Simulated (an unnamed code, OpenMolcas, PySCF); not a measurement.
# How long does CCSD(T) take for C2H4N2S2?

C2H4N2S2 has 10 atoms, and is taken here with a charge of +1 and with spin multiplicity 2. A run at the CCSD(T)/cc-pVDZ level (112 basis functions) needed 9.7 min in the unnamed code, on 1 thread of an Arm Neoverse V1.

Neighbour distances: C–S 1.65 Å, C–N 1.32 Å, C–C 1.53 Å, N–H 1.00 to 1.02 Å. Single points, computed with the unnamed code. Settings: cc-pVDZ (112 functions); unrestricted. Each one ran with 1 thread of an Arm Neoverse V1.

| Method | Energy (hartree) | Correlation energy (hartree) | Wall time | Notes |
| --- | --- | --- | --- | --- |
| PBE | −983.69062 | – | 37 s |  |
| SVWN5 | −979.93016 | – | 20 s |  |
| r²SCAN | −984.09341 | – | 86 s |  |
| HF | −981.75961 | – | 2.0 min |  |
| B3LYP | −984.26799 | – | 49 s |  |
| PBE0 | −983.74687 | – | 46 s |  |
| ωB97M-V | −984.11335 | – | 8.8 min |  |
| B2PLYP | −983.76970 | – | 2.1 min | 14 frozen orbitals |
| MP2 | −982.57850 | −0.81889 | 1.7 min | 14 frozen orbitals |
| RPA@PBE | −983.04055 | −1.35722 | 70 s | 14 frozen orbitals |
| CCSD(T) | −982.67619 | −0.91658 | 9.7 min | 14 frozen orbitals |

No ratio to PBE is drawn for the higher levels, because of different settings or searches for a lower state. ⟨S²⟩ of the unrestricted determinant reaches 1.05, against 0.75 for a pure spin state. MP2 gives 89 % of the correlation energy of CCSD(T). The T1 diagnostic reaches 0.053, so coupled cluster is less dependable here than usual.

The geometry is the same as above. Single points, run with OpenMolcas 26.06. Settings: cc-pVDZ (112 functions); unrestricted. Each one ran with 1 thread of an Arm Neoverse N1.

| Method | Energy (hartree) |
| --- | --- |
| PBE | −983.69062 |
| r²SCAN | −984.09336 |
| HF | −981.74101 |
| PBE0 | −983.74687 |

Another geometry was used too. Neighbour distances: C–S 1.65 Å, C–N 1.33 Å, C–C 1.48 Å, N–H 1.01 Å. Single points, run with PySCF 2.14.0. Settings: cc-pVDZ (112 functions); unrestricted.

| Method | Energy (hartree) | Notes |
| --- | --- | --- |
| PBE | −983.68922 |  |
| r²SCAN | −984.09200 |  |
| PBE0 | −983.74509 |  |
| B2PLYP | −983.76808 | 14 frozen orbitals |

The CCSD(T) run was launched with `dft run job.yaml --threads 1 --pin off --max-ram 3480MiB --events-out events.jsonl --progress --plain --runs-dir runs`.

Times are wall-clock times, each measured once on a host shared with other jobs, which makes it rough. The times of the unnamed code are those of a development build of December 2026. Unless noted, its times include a search for a lower state from other starts. The results hold for the settings shown, and need not be converged.
